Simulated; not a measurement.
How long does CCSD(T) take for C4H7FO?

C4H7FO (SMILES C=C(F)C(C)O) has 13 atoms, and is taken here as neutral and with spin multiplicity 1. A run at the CCSD(T)/def2-TZVPP level (284 basis functions) took 7.7 min, on 4 threads of an Arm Neoverse V1. Every run below took under ten minutes.

Neighbour distances include: C–F 1.35 Å, C–O 1.41 Å, C–C 1.32 to 1.52 Å, O–H 0.96 Å. Single points, computed with an electronic-structure code. Hardware for each run: 4 threads of an Arm Neoverse V1.

Method     Basis                       Energy (hartree)  Correlation energy (hartree)  HOMO–LUMO gap (eV)  Dipole (D)  Wall time  Notes
PBE-D4     def2-TZVPP (284 functions)  −331.43731        –                             5.59                1.30        3.3 s      also forces
r²SCAN-D4  def2-TZVPP (284 functions)  −331.64347        –                             6.07                1.35        6.5 s      also forces
PBE0-D4    def2-TZVPP (284 functions)  −331.45565        –                             7.83                –           3.7 s
ωB97M-V    def2-TZVPP (284 functions)  −331.69170        –                             12.10               1.36        15 s       also forces
ωB97X-V    def2-TZVPP (284 functions)  −331.71233        –                             12.41               –           9.5 s
B2PLYP     def2-TZVPP (284 functions)  −331.56757        –                             –                   –           7.5 s      6 frozen orbitals
MP2        def2-QZVPP (552 functions)  −331.21089        −1.23913                      –                   –           39 s       6 frozen orbitals
CCSD(T)    def2-TZVPP (284 functions)  −331.19339        −1.23638                      –                   –           7.7 min    6 frozen orbitals

With matching settings and hardware, r²SCAN-D4/def2-TZVPP took about 2.0 times as long as PBE-D4/def2-TZVPP, and ωB97M-V/def2-TZVPP about 4.5 times. No ratio to PBE-D4/def2-TZVPP is drawn for the other higher levels, since the runs differ in settings.

The CCSD(T)/def2-TZVPP run was launched with:
    dft run in.yaml --threads 4 --pin off --events-out ev --progress --plain --max-ram 10444MiB

Each time is the wall time of a single run on a shared host, where other jobs can slow it. The program was a development build of December 2026, and later builds may differ in speed. Unless noted, its times include a search for a lower state from other starts. Results belong to these settings; their convergence is not shown here.
